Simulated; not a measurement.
# How long does RPA@HF take for BSiH4OF?

BSiH4OF has 8 atoms, and is taken here with a charge of +1 and with spin multiplicity 2. A run at the RPA@HF/def2-TZVP level (154 basis functions) took 28 s, on 2 threads of an Intel Xeon Platinum 8488C (Sapphire Rapids). Every run below took under a minute.

Neighbour distances include: B–Si 2.04 Å, B–F 1.33 Å, B–O 1.35 Å, Si–H 1.49 Å. Single points, computed with an electronic-structure code. Settings: def2-TZVP (154 functions). Each run used 2 threads of an Intel Xeon Platinum 8488C (Sapphire Rapids).
- B3LYP (unrestricted): 4.4 s; energy −491.64056 hartree
- RPA@HF (8 frozen orbitals; restricted open-shell): 28 s; energy −490.87215 hartree, correlation energy −0.81260 hartree

No cost ratio is given, since the runs differ in settings.

The RPA@HF run was launched with `dft run in.yaml --threads 2 --pin off --events-out ev --progress --plain --max-ram 4352MiB`.

Each time is the wall time of a single run on a shared host, where other jobs can slow it. The times of the program are those of a development build of December 2026. Unless noted, its times include a search for a lower state from other starts. The results hold for the settings shown, and need not be converged.
